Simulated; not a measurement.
# C2H3GaZn at 2 levels of theory: results, times and hardware

C2H3GaZn (SMILES C=[C]1[Zn][GaH]1) has 7 atoms, and is taken here as neutral and with spin multiplicity 1. A run at the r²SCAN-D4/def2-SVP level (106 basis functions) finished in 3.3 s, on 2 threads of an Intel Xeon at 2.5 GHz (Skylake/Cascade Lake).

Neighbour distances include: Zn–Ga 2.63 Å, Ga–C 2.12 Å, Zn–C 2.40 Å, C–C 1.32 Å. Single points, computed with an electronic-structure code. Hardware for each run: 2 threads of an Intel Xeon at 2.5 GHz (Skylake/Cascade Lake).
- r²SCAN-D4 (def2-SVP, 106 functions; no search from other starts): 3.3 s; energy −3781.48217 hartree
- HF (STO-3G, 49 functions): 7.5 s; energy −3734.49337 hartree

No cost ratio is given, since the runs differ in settings.

The r²SCAN-D4/def2-SVP run was launched with `dft run input.yaml --threads 2 --pin off --max-ram 4350MiB --events-out events.jsonl --progress --plain --runs-dir runs`.

Times are wall-clock times, each measured once on a host shared with other jobs, which makes it rough. The times of the program are those of a development build of December 2026. Unless noted, its times include a search for a lower state from other starts. Results belong to these settings; their convergence is not shown here.
